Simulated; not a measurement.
# C2H6FNSi2 at 3 levels of theory: results, times and hardware

C2H6FNSi2 (SMILES N#CC[SiH](F)[SiH3]) has 12 atoms, and is taken here as neutral and with spin multiplicity 1. A run at the CCSD(T)/def2-SVP level (122 basis functions) finished in 24 s, on 2 threads of an Intel Xeon at 2.7 GHz. Every run below took under a minute.

Neighbour distances include: Si–Si 2.35 Å, Si–F 1.65 Å, Si–C 1.92 Å, C–N 1.17 Å. Single points, computed with an electronic-structure code. Each run used 2 threads of an Intel Xeon at 2.7 GHz.

| Method | Basis | Energy (hartree) | Correlation energy (hartree) | Wall time | Notes |
| --- | --- | --- | --- | --- | --- |
| MP2 | def2-TZVPP (292 functions) | −812.15937 | −1.00397 | 19 s | 14 frozen orbitals |
| CCSD(T) | def2-SVP (122 functions) | −811.54516 | −0.88047 | 24 s | 14 frozen orbitals |

No ratio is drawn from the two times, since the runs differ in settings.

Another geometry was used too. Neighbour distances include: Si–Si 2.31 Å, Si–F 1.62 Å, Si–C 1.93 Å, C–N 1.15 Å. Single point, run with an electronic-structure code. Settings: def2-SVP (122 functions); no search from other starts. r²SCAN-D4 took 2.2 s on 2 threads of an Intel Xeon at 2.7 GHz. Result: energy −812.89826 hartree.

The CCSD(T)/def2-SVP run was launched with `dft run input.yaml --threads 2 --pin off --max-ram 4350MiB --events-out events.jsonl --progress --plain --runs-dir runs`.

Each time is the wall time of a single run on a host shared with other jobs, which makes it rough. The times of the program are those of a development build of December 2026. Unless noted, its times include a search for a lower state from other starts. Results belong to these settings; their convergence is not shown here.
